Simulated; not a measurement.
# How long does r²SCAN take for C2H2F2Te?

C2H2F2Te (SMILES C#CF.F[TeH]) has 7 atoms, and is taken here as neutral and with spin multiplicity 1. A run at the r²SCAN-D4/def2-SVP level (92 basis functions) finished in 5.7 s, on 1 thread of an AMD EPYC (Zen 3). Every run below took under ten seconds.

Neighbour distances include: Te–F 2.00 Å, C–F 1.29 Å, C–C 1.19 Å, Te–H 1.64 Å. No bond of normal length joins C2HF and HTeF, which come within 2.80 Å. Single points, run with an electronic-structure code. Each one ran with 1 thread of an AMD EPYC (Zen 3).

| Method | Basis | Energy (hartree) | Wall time | Notes |
| --- | --- | --- | --- | --- |
| r²SCAN-D4 | def2-SVP (92 functions) | −544.72276 | 5.7 s | no search from other starts; core potential |
| HF | STO-3G (49 functions) | −6818.99070 | 1.5 s |  |

No cost ratio is given, since the runs differ in settings.

The r²SCAN-D4/def2-SVP run was launched with `dft run input.yaml --threads 1 --pin off --max-ram 2610MiB --events-out events.jsonl --progress --plain --runs-dir runs`.

Each time is the wall time of a single run on a shared host, where other jobs can slow it. The program was a development build of December 2026, and later builds may differ in speed. Unless noted, its times include a search for a lower state from other starts. Results belong to these settings; their convergence is not shown here.
